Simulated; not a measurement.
# What PBE and CCSD(T) cost for PbH4

PbH4 has 5 atoms, and is taken here with a charge of +1 and with spin multiplicity 2. A run at the CCSD(T)/def2-TZVPP level (106 basis functions) took 35 s, on 4 threads of an Intel Xeon at 2.5 GHz, building on an earlier run. Every run below took under a minute.

Neighbour distances: Pb–H 1.75 Å. Single points, run with an electronic-structure code. Settings: unrestricted; core potential. Each run used 4 threads of an Intel Xeon at 2.5 GHz.
- PBE-D4 (def2-TZVP, 74 functions; no search from other starts; started from an earlier run): 8.0 s; energy −194.80971 hartree
- r²SCAN-D4 (def2-TZVP, 74 functions; no search from other starts; started from an earlier run): 13 s; energy −194.87453 hartree
- HF (def2-SVP, 46 functions; no search from other starts): 5.0 s; energy −193.67810 hartree
- PBE0-D4 (def2-TZVP, 74 functions): 30 s; energy −194.78073 hartree
- CCSD(T) (def2-TZVPP, 106 functions; 4 frozen orbitals; no search from other starts; started from an earlier run): 35 s; energy −194.11074 hartree, correlation energy −0.42036 hartree

No ratio to PBE-D4/def2-TZVP is drawn for r²SCAN-D4/def2-TZVP, PBE0-D4/def2-TZVP or CCSD(T)/def2-TZVPP, because of different settings or a start from an earlier run. A busy host probably lengthened the run of HF/def2-SVP.

Another geometry was used too. Neighbour distances: Pb–H 1.61 Å. The geometry need not be a minimum. Single point, computed with an electronic-structure code. Settings: def2-SVPD (64 functions); unrestricted; no search from other starts; core potential. RPA@PBE0 (9 frozen orbitals) took 12 s on 4 threads of an Intel Xeon at 2.5 GHz. Result: energy −193.80293 hartree, correlation energy −0.17523 hartree.

The CCSD(T)/def2-TZVPP run was launched with `dft run in.yaml --threads 4 --pin off --events-out ev --progress --plain --max-ram 3916MiB`.

Times are wall-clock times, each measured once on a shared host, where other jobs can slow it. The times of the program are those of a development build of December 2026. Unless noted, its times include a search for a lower state from other starts. The results hold for the settings shown, and need not be converged.
